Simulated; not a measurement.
# What PBE and r²SCAN cost for K2AgGaCl6

The system is a crystal of composition K2AgGaCl6. A run at the r²SCAN level (10 atoms, 4×4×4 k mesh) took 82 s, on 2 threads of an Intel Xeon at 2.5 GHz (Skylake/Cascade Lake).

Cell: 10 atoms, space group Fm-3m, edges of 7.230 Å, angles of 60°, 26.73 Å³ per atom. Single points with forces and stress, computed with an electronic-structure code. Settings: a 4×4×4 k mesh; no spin polarisation.

| Method | Basis | Gap (eV) | Pressure (GPa) | Largest force (eV/Å) | Wall time | Hardware | Notes |
| --- | --- | --- | --- | --- | --- | --- | --- |
| PBE | PAW, 420 eV | 0.87 | −0.1 | 0.017 | 4.1 s | 2 threads, Arm Neoverse V2 |  |
| r²SCAN | PAW, 500 eV | 1.40 | −1.5 | 0.130 | 82 s | 2 threads, Intel Xeon at 2.5 GHz (Skylake/Cascade Lake) | also Bader charges and fields on a grid |

No ratio is drawn from the two times, since the runs differ in hardware and settings.

The r²SCAN run was launched with `dft run input.yaml --threads 2 --pin off --max-ram 4096MiB --backend cpu --events-out ev --progress --plain --runs-dir out`.

Times are wall-clock times, each measured once on a shared host, where other jobs can slow it. The program was a development build of December 2026, and later builds may differ in speed. Gaps are read on the k mesh, which can miss the band edges. The results hold for the settings shown, and need not be converged.
